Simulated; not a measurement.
# CuZn32S32: results and run times by method

The system is a supercell of composition CuZn32S32 with a charge of +1 per cell. A run at the HSE06 level (65 atoms, 1×1×1 shifted k mesh) took 24 s, on one NVIDIA GB200 GPU and 8 threads of an Arm Neoverse V2. Every run below took under a minute.

Cell: 65 atoms, edges of 10.713 Å, angles of 90°, 18.91 Å³ per atom. Single point with forces, populations and analysis of states, computed with an electronic-structure code. Settings: plane waves to 420 eV with PAW; a 1×1×1 shifted k mesh; no spin polarisation; symmetry off. HSE06 took 24 s on one NVIDIA GB200 GPU and 8 threads of an Arm Neoverse V2. Result: gap 4.26 eV, largest force 0.092 eV/Å.

Starting cell: 65 atoms, edges of 10.713 Å, angles of 90°, 18.91 Å³ per atom. Its atoms' positions may differ from those above. Relaxation of the atoms, run with an electronic-structure code. Further output: populations. Settings: plane waves to 420 eV with PAW; a 1×1×1 shifted k mesh; no spin polarisation; symmetry off. PBEsol took 5.2 s on one NVIDIA GB200 GPU and 8 threads of an Arm Neoverse V2. Result: gap 2.88 eV.

The HSE06 run was launched with `dft run in.yaml --threads 8 --pin off --max-ram 118750MiB --runs-dir r --events-out ev --progress --plain --backend cuda --devices 0, --max-vram 170GiB`.

Times are wall-clock times, each measured once on a shared host, where other jobs can slow it. Other jobs may have used the GPU too. The times of the program are those of a development build of December 2026. Gaps lie between the cell's highest filled and lowest empty level on the k mesh. Results belong to these settings; their convergence is not shown here.
